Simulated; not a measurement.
The cost of calculations on TaPbN3

The system is a crystal of composition TaPbN3. A relaxation of cell and atoms at the r²SCAN+rVV10 level (10 atoms, 8×8×4 k mesh) finished in 2.1 min, on 4 threads of an Arm Neoverse V1.

Starting cell: 10 atoms, space group Cmcm, edges of 5.733, 5.733 and 6.931 Å, angles of 90°, 90° and 149°, 11.73 Å³ per atom. Relaxation of cell and atoms, run with an electronic-structure code. Further output: fields on a grid. Settings: plane waves to 500 eV with PAW; an 8×8×4 k mesh; no spin polarisation. r²SCAN+rVV10 took 2.1 min on 4 threads of an Arm Neoverse V1. Result: relaxed volume 11.71 Å³/atom, gap 0.07 eV.

Starting cell: 10 atoms, space group Cmcm, edges of 5.876, 5.876 and 8.103 Å, angles of 90°, 90° and 145.9°, 15.68 Å³ per atom. Relaxation of cell and atoms, computed with an electronic-structure code. Settings: plane waves to 420 eV with PAW; a 6×6×4 k mesh; no spin polarisation. PBEsol took 63 s on 4 threads of an Arm Neoverse V1. Result: relaxed volume 11.73 Å³/atom, no gap.

The r²SCAN+rVV10 run was launched with:
    dft run input.yaml --threads 4 --pin off --max-ram 4608MiB --backend cpu --events-out ev --progress --plain --runs-dir out

Each time is the wall time of a single run on a host shared with other jobs, which makes it rough. The program was a development build of December 2026, and later builds may differ in speed. Gaps are read on the k mesh, which can miss the band edges. Results belong to these settings; their convergence is not shown here.
